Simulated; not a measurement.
# The cost of calculations on C2H5Au

C2H5Au has 8 atoms, and is taken here as neutral and with spin multiplicity 1. A run at the PBE0-D4/def2-SVP level (85 basis functions) needed 1.2 s, on 4 threads of an Intel Xeon at 2.5 GHz (Skylake/Cascade Lake).

Neighbour distances: Au–C 2.26 Å, C–C 1.36 Å, Au–H 1.60 Å, C–H 1.08 Å. Single points, computed with an electronic-structure code. Settings: core potential. Hardware for each run: 4 threads of an Intel Xeon at 2.5 GHz (Skylake/Cascade Lake).

| Method | Basis | Energy (hartree) | Wall time | Notes |
| --- | --- | --- | --- | --- |
| LDA | def2-TZVPP | −214.02799 | 1.6 s |  |
| PBE-D4 | def2-TZVPP | −214.91035 | 2.5 s |  |
| r²SCAN-D4 | def2-TZVPP | −214.98793 | 4.1 s |  |
| B3LYP-D4 | def2-TZVPP | −215.04040 | 3.6 s |  |
| PBE0-D4 | def2-SVP (85 functions) | −214.77082 | 1.2 s |  |
| ωB97M-V | def2-TZVPP | −214.83302 | 8.5 s |  |
| B2PLYP | def2-TZVPP | −214.75908 | 6.1 s | 2 frozen orbitals |

At the same numerical settings on the same kind of machine, r²SCAN-D4/def2-TZVPP took about 1.6 times as long as PBE-D4/def2-TZVPP, ωB97M-V/def2-TZVPP about 3.3 times and B2PLYP/def2-TZVPP about 2.4 times. No ratio to PBE-D4/def2-TZVPP is drawn for PBE0-D4/def2-SVP, since the runs differ in settings.

The PBE0-D4/def2-SVP run was launched with `dft run input.yaml --threads 4 --pin off --max-ram 10240MiB --backend cpu --events-out ev --progress --plain --runs-dir out`.

Each time is the wall time of a single run on a shared host, where other jobs can slow it. The times of the program are those of a development build of December 2026. Unless noted, its times include a search for a lower state from other starts. The results hold for the settings shown, and need not be converged.
